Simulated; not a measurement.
# Timings for C5HAlCl2F6O2: BLYP, CCSD(T) and more

C5HAlCl2F6O2 (SMILES FC(F)(F)C1=CC(C(F)(F)F)=[O+][Al-]([Cl])([Cl])[O]1) has 17 atoms, and is taken here as neutral and with spin multiplicity 1. A run at the CCSD(T)/def2-TZVPP level (543 basis functions) needed 97 s, on one NVIDIA H100 GPU and 11 threads of an AMD EPYC 7R13 (Zen 3). Every run below took under five minutes.

Neighbour distances include: Al–Cl 2.08 Å, Al–O 1.82 Å, C–F 1.33 Å, C–O 1.26 Å. Single points, computed with an electronic-structure code. Each one ran with one NVIDIA H100 GPU and 11 threads of an AMD EPYC 7R13 (Zen 3).

| Method | Basis | Energy (hartree) | Correlation energy (hartree) | HOMO–LUMO gap (eV) | Dipole (D) | Wall time | Notes |
| --- | --- | --- | --- | --- | --- | --- | --- |
| BLYP-D4 | def2-TZVPP (543 functions) | −2104.08221 | – | 2.79 | – | 2.5 s |  |
| revPBE-D4 | def2-TZVPP (543 functions) | −2103.68800 | – | 2.89 | – | 2.4 s |  |
| B97M-V | def2-TZVPP (543 functions) | −2103.63114 | – | 3.37 | – | 3.2 s |  |
| r²SCAN-D4 | def2-TZVPP (543 functions) | −2103.68592 | – | 3.20 | 3.80 | 3.0 s | also forces |
| HSE06-D4 | def2-TZVPP (543 functions) | −2102.76634 | – | 4.14 | – | 2.7 s |  |
| PBE0-D4 | def2-TZVPP (543 functions) | −2102.82794 | – | 4.92 | – | 2.5 s |  |
| r²SCANh-D4 | def2-TZVPP (543 functions) | −2103.62677 | – | 3.98 | – | 2.7 s |  |
| B2PLYP | def2-TZVPP (543 functions) | −2103.22934 | – | – | – | 3.6 s | 28 frozen orbitals |
| MP2 | def2-QZVPP (981 functions) | −2101.38869 | −3.41511 | – | – | 6.0 s | 28 frozen orbitals |
| RPA@PBE | def2-TZVPP (543 functions) | −2102.45902 | −4.76292 | – | – | 3.6 s | 28 frozen orbitals |
| CCSD(T) | def2-TZVPP (543 functions) | −2101.19970 | −3.29884 | – | – | 97 s | 28 frozen orbitals |

No ratio to BLYP-D4/def2-TZVPP is drawn for the higher levels, because of different settings or a GPU on a shared host.

The CCSD(T)/def2-TZVPP run was launched with `dft run in.yaml --threads 11 --pin off --events-out ev --progress --plain --max-ram 166912MiB --backend cuda --devices 0, --max-vram 75GiB`.

Times are wall-clock times, each measured once on a host shared with other jobs, which makes it rough. The times of the program are those of a development build of December 2026. Unless noted, its times include a search for a lower state from other starts. The results hold for the settings shown, and need not be converged.
